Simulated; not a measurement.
# How long does r²SCAN take for C2H6CuO?

C2H6CuO has 10 atoms, and is taken here with a charge of +1 and with spin multiplicity 1. A run at the r²SCAN-D4/def2-SVP level (103 basis functions) finished in 1.9 s, on 2 threads of an Arm Neoverse V1.

Neighbour distances include: Cu–O 2.04 Å, C–O 1.40 Å, C–C 1.31 Å, Cu–H 1.63 Å. No bond of normal length joins C2H5CuO and H, which come within 0.89 Å. Single points, computed with an electronic-structure code. Each run used 2 threads of an Arm Neoverse V1.

| Method | Basis | Energy (hartree) | Wall time | Notes |
| --- | --- | --- | --- | --- |
| r²SCAN-D4 | def2-SVP (103 functions) | −1794.79212 | 1.9 s | no search from other starts |
| HF | STO-3G (39 functions) | −1772.09617 | 1.1 s |  |

No cost ratio is given, since the runs differ in settings.

The r²SCAN-D4/def2-SVP run was launched with `dft run input.yaml --threads 2 --pin off --max-ram 4350MiB --events-out events.jsonl --progress --plain --runs-dir runs`.

Times are wall-clock times, each measured once on a shared host, where other jobs can slow it. The times of the program are those of a development build of December 2026. Unless noted, its times include a search for a lower state from other starts. The results hold for the settings shown, and need not be converged.
